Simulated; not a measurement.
# C3H6GeO2 at 3 levels of theory: results, times and hardware

C3H6GeO2 (SMILES O=C[CH]([GeH3])C=O) has 12 atoms, and is taken here as neutral and with spin multiplicity 1. A run at the CCSD(T)/def2-SVP level (132 basis functions) finished in 27 s, on 4 threads of an Arm Neoverse V1. Every run below took under a minute.

Neighbour distances include: Ge–C 2.03 Å, C–O 1.21 Å, C–C 1.50 Å, Ge–H 1.54 Å. Single points, computed with an electronic-structure code. Each one ran with 4 threads of an Arm Neoverse V1.
- MP2 (def2-TZVPP, 287 functions; 14 frozen orbitals): 7.2 s; energy −2343.46763 hartree, correlation energy −1.20088 hartree
- CCSD(T) (def2-SVP, 132 functions; 14 frozen orbitals): 27 s; energy −2342.74878 hartree, correlation energy −1.06160 hartree

No ratio is drawn from the two times, since the runs differ in settings.

Another geometry was used too. Neighbour distances include: Ge–C 2.00 Å, C–O 1.20 Å, C–C 1.49 Å, Ge–H 1.48 to 1.49 Å. Single point, computed with an electronic-structure code. Settings: def2-SVP (132 functions); no search from other starts. r²SCAN-D4 took 1.6 s on 4 threads of an Arm Neoverse V1. Result: energy −2344.72439 hartree.

The CCSD(T)/def2-SVP run was launched with `dft run input.yaml --threads 4 --pin off --max-ram 7830MiB --events-out events.jsonl --progress --plain --runs-dir runs`.

Each time is the wall time of a single run on a host shared with other jobs, which makes it rough. The times of the program are those of a development build of December 2026. Unless noted, its times include a search for a lower state from other starts. Results belong to these settings; their convergence is not shown here.
